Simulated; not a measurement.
Ga64AsO95: results and run times by method

The system is a supercell of composition Ga64AsO95. A run at the HSE06 level (160 atoms, 1×1×1 shifted k mesh) finished in 4.0 min, on one NVIDIA GB200 GPU and 8 threads of an Arm Neoverse V2. Every run below took under five minutes.

Cell: 160 atoms, edges of 12.277, 12.189 and 11.621 Å, angles of 90°, 103.7° and 90°, 10.56 Å³ per atom. Single point with forces, populations and analysis of states, computed with an electronic-structure code. Settings: plane waves to 420 eV with PAW; a 1×1×1 shifted k mesh; spin-polarised; symmetry off. HSE06 took 4.0 min on one NVIDIA GB200 GPU and 8 threads of an Arm Neoverse V2. Result: gap 2.00 eV, largest force 0.267 eV/Å, net moment 1.00 μB.

Starting cell: 160 atoms, edges of 12.277, 12.189 and 11.621 Å, angles of 90°, 103.7° and 90°, 10.56 Å³ per atom. Its atoms' positions may differ from those above. Relaxation of the atoms, computed with an electronic-structure code. Further output: populations. Settings: plane waves to 420 eV with PAW; a 1×1×1 shifted k mesh; spin-polarised; symmetry off. PBEsol took 21 s on one NVIDIA GB200 GPU and 8 threads of an Arm Neoverse V2. Result: gap 0.66 eV, net moment 1.00 μB.

The HSE06 run was launched with:
    dft run in.yaml --threads 8 --pin off --max-ram 118750MiB --runs-dir r --events-out ev --progress --plain --backend cuda --devices 0, --max-vram 170GiB

Times are wall-clock times, each measured once on a host shared with other jobs, which makes it rough. Other jobs may have used the GPU too. The times of the program are those of a development build of December 2026. With spin, its times can include a search for a lower state. Gaps lie between the cell's highest filled and lowest empty level on the k mesh. Results belong to these settings; their convergence is not shown here.
